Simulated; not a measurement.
# The cost of calculations on BGeNH8O

BGeNH8O (SMILES [NH3+][BH2-][GeH2][OH]) has 12 atoms, and is taken here as neutral and with spin multiplicity 1. A run at the r²SCAN-D4/def2-SVP level (114 basis functions) finished in 2.3 s, on 2 threads of an Arm Neoverse V1.

Neighbour distances include: Ge–O 1.85 Å, B–Ge 2.07 Å, B–N 1.62 Å, Ge–H 1.54 to 1.55 Å. Single points, computed with an electronic-structure code. Hardware for each run: 2 threads of an Arm Neoverse V1.

| Method | Basis | Energy (hartree) | Wall time | Notes |
| --- | --- | --- | --- | --- |
| r²SCAN-D4 | def2-SVP (114 functions) | −2236.19504 | 2.3 s | no search from other starts |
| HF | STO-3G (41 functions) | −2208.38128 | 0.20 s |  |

No ratio is drawn from the two times, since the runs differ in settings.

The r²SCAN-D4/def2-SVP run was launched with `dft run input.yaml --threads 2 --pin off --max-ram 4350MiB --events-out events.jsonl --progress --plain --runs-dir runs`.

Times are wall-clock times, each measured once on a host shared with other jobs, which makes it rough. The program was a development build of December 2026, and later builds may differ in speed. Unless noted, its times include a search for a lower state from other starts. The results hold for the settings shown, and need not be converged.
